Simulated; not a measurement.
CH5F2Si2 at 2 levels of theory: results, times and hardware

CH5F2Si2 has 10 atoms, and is taken here with a charge of +1 and with spin multiplicity 1. A run at the r²SCAN-D4/def2-SVP level (103 basis functions) needed 1.7 s, on 2 threads of an Intel Xeon Platinum 8375C (Ice Lake). Every run below took under ten seconds.

Neighbour distances: Si–F 1.59 to 1.63 Å, Si–C 1.84 to 2.04 Å, Si–H 1.44 Å, C–H 1.09 to 1.10 Å. No bond of normal length joins CH3F2Si2, H and H, which come within 0.80 Å. Single points, run with an electronic-structure code. Hardware for each run: 2 threads of an Intel Xeon Platinum 8375C (Ice Lake).

Method     Basis                     Energy (hartree)  HOMO–LUMO gap (eV)  Wall time  Notes
r²SCAN-D4  def2-SVP (103 functions)  −818.98103        2.78                1.7 s      no search from other starts
HF         STO-3G (38 functions)     −807.36587        –                   0.20 s

No ratio is drawn from the two times, since the runs differ in settings.

The r²SCAN-D4/def2-SVP run was launched with:
    dft run input.yaml --threads 2 --pin off --max-ram 4350MiB --events-out events.jsonl --progress --plain --runs-dir runs

Times are wall-clock times, each measured once on a host shared with other jobs, which makes it rough. The program was a development build of December 2026, and later builds may differ in speed. Unless noted, its times include a search for a lower state from other starts. The results hold for the settings shown, and need not be converged.
